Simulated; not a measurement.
# How long does r²SCAN take for InH5SeO3?

InH5SeO3 has 10 atoms, and is taken here as neutral and with spin multiplicity 1. A run at the r²SCAN-D4/def2-SVP level (125 basis functions) needed 3.3 s, on 2 threads of an Arm Neoverse V2. Every run below took under ten seconds.

Neighbour distances include: In–Se 3.12 Å, In–O 2.08 to 2.23 Å, Se–O 1.63 to 1.74 Å, In–H 1.67 Å. Single points, run with an electronic-structure code. Each run used 2 threads of an Arm Neoverse V2.

| Method | Basis | Energy (hartree) | HOMO–LUMO gap (eV) | Wall time | Notes |
| --- | --- | --- | --- | --- | --- |
| r²SCAN-D4 | def2-SVP (125 functions) | −2819.79229 | 5.07 | 3.3 s | no search from other starts; core potential |
| HF | STO-3G (65 functions) | −8280.70308 | – | 0.83 s |  |

No ratio is drawn from the two times, since the runs differ in settings.

The r²SCAN-D4/def2-SVP run was launched with `dft run input.yaml --threads 2 --pin off --max-ram 5220MiB --events-out events.jsonl --progress --plain --runs-dir runs`.

Times are wall-clock times, each measured once on a shared host, where other jobs can slow it. The times of the program are those of a development build of December 2026. Unless noted, its times include a search for a lower state from other starts. Results belong to these settings; their convergence is not shown here.
